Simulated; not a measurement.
# The cost of calculations on CH3GeSi

CH3GeSi has 6 atoms, and is taken here with a charge of +1 and with spin multiplicity 1. A run at the r²SCAN-D4/def2-SVP level (79 basis functions) took 1.2 s, on 2 threads of an Arm Neoverse V2. Every run below took under ten seconds.

Neighbour distances: Ge–C 1.88 Å, Si–C 1.80 Å, C–H 1.09 Å. No bond of normal length joins CHGeSi, H and H, which come within 0.82 Å. Single points, run with an electronic-structure code. Each run used 2 threads of an Arm Neoverse V2.
- r²SCAN-D4 (def2-SVP, 79 functions; no search from other starts): 1.2 s; energy −2405.55965 hartree
- HF (STO-3G, 35 functions): 0.14 s; energy −2376.16898 hartree

No ratio is drawn from the two times, since the runs differ in settings.

The r²SCAN-D4/def2-SVP run was launched with `dft run input.yaml --threads 2 --pin off --max-ram 4350MiB --events-out events.jsonl --progress --plain --runs-dir runs`.

Each time is the wall time of a single run on a host shared with other jobs, which makes it rough. The times of the program are those of a development build of December 2026. Unless noted, its times include a search for a lower state from other starts. The results hold for the settings shown, and need not be converged.
